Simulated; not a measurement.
# How long does r²SCAN take for Re2Cl3?

The system is a crystal of composition Re2Cl3. A run at the r²SCAN level (5 atoms, 8×8×4 k mesh) took 5.3 min, on 1 thread of an Intel Xeon at 2.5 GHz (Skylake/Cascade Lake). Every run below took under ten minutes.

Cell: 5 atoms, space group P4mm, edges of 4.540, 4.540 and 8.642 Å, angles of 90°, 35.62 Å³ per atom. Single points with forces, stress and populations, computed with an electronic-structure code. Settings: an 8×8×4 k mesh; spin-polarised. Each run used 1 thread of an Intel Xeon at 2.5 GHz (Skylake/Cascade Lake).
- PBE (plane waves to 420 eV with PAW; also bands on a path, DOS, Bader charges and fields on a grid): 7.7 min; no gap, pressure 0.0 GPa, largest force 0.001 eV/Å, net moment 1.67 μB
- r²SCAN (plane waves to 500 eV with PAW): 5.3 min; no gap, pressure −0.7 GPa, largest force 0.058 eV/Å, net moment 1.68 μB

No ratio is drawn from the two times, since the runs differ in settings.

The r²SCAN run was launched with `dft run input.yaml --threads 1 --pin off --max-ram 2560MiB --backend cpu --events-out ev --progress --plain --runs-dir out`.

Each time is the wall time of a single run on a shared host, where other jobs can slow it. The times of the program are those of a development build of December 2026. With spin, its times can include a search for a lower state. Some runs may not have reached the lowest state. The results hold for the settings shown, and need not be converged.
